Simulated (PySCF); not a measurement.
LuF2 at 3 levels of theory: results, times and hardware

LuF2 has 3 atoms, and is taken here with a charge of +1 and with spin multiplicity 1. A run at the ωB97X level (61 basis functions) took 3.1 s in PySCF, on 2 threads of an Arm Neoverse N1, building on an earlier run. Every run below took under ten seconds.

Neighbour distances: Lu–F 1.87 Å. Single points with forces, run with PySCF 2.14.0. Settings: Lu def2-SVP with ECP28, F def2-SVP (109 functions); density fitting; started from an earlier run. Hardware for each run: 2 threads of an Intel Xeon Platinum 8488C (Sapphire Rapids).

Method  Energy (hartree)  HOMO–LUMO gap (eV)  Wall time
revPBE  −1435.93620       4.93                5.5 s
r²SCAN  −1434.93319       5.95                7.0 s

No cost ratio is given, because of a start from an earlier run.

Another geometry was used too. Neighbour distances: Lu–F 1.89 Å. Single point with forces, computed with PySCF 2.14.0. Settings: Lu lcecp-1-SVP with ECP60, F def2-SVP (61 functions); density fitting; 14 f electrons in the core, outside the multiplicity; started from an earlier run. ωB97X took 3.1 s on 2 threads of an Arm Neoverse N1. Result: energy −239.36544 hartree, HOMO–LUMO gap 12.41 eV.

The ωB97X run was launched with:
    OMP_NUM_THREADS=2 python run.py

Times are wall-clock times, each measured once on a shared host, where other jobs can slow it. Results belong to these settings; their convergence is not shown here.
